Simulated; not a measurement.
How long does r²SCAN take for CH7AlN?

CH7AlN has 10 atoms, and is taken here with a charge of −1 and with spin multiplicity 1. A run at the r²SCAN-D4/def2-SVPD level (120 basis functions) finished in 1.4 s, on 2 threads of an Intel Xeon Platinum 8375C (Ice Lake).

Neighbour distances include: Al–C 2.34 Å, C–N 1.44 Å, Al–H 1.60 to 1.86 Å, N–H 1.02 to 1.04 Å. Single points, run with an electronic-structure code. Each one ran with 2 threads of an Intel Xeon Platinum 8375C (Ice Lake).

Method     Basis                      Energy (hartree)  HOMO–LUMO gap (eV)  Wall time  Notes
r²SCAN-D4  def2-SVPD (120 functions)  −339.20869        3.79                1.4 s      no search from other starts
HF         STO-3G (26 functions)      −333.92889        –                   0.16 s

No cost ratio is given, since the runs differ in settings. The highest filled level lies above zero in at least one run, where the extra charge is then held only by the finite basis.

The r²SCAN-D4/def2-SVPD run was launched with:
    dft run input.yaml --threads 2 --pin off --max-ram 4350MiB --events-out events.jsonl --progress --plain --runs-dir runs

Each time is the wall time of a single run on a host shared with other jobs, which makes it rough. The times of the program are those of a development build of December 2026. Unless noted, its times include a search for a lower state from other starts. Results belong to these settings; their convergence is not shown here.
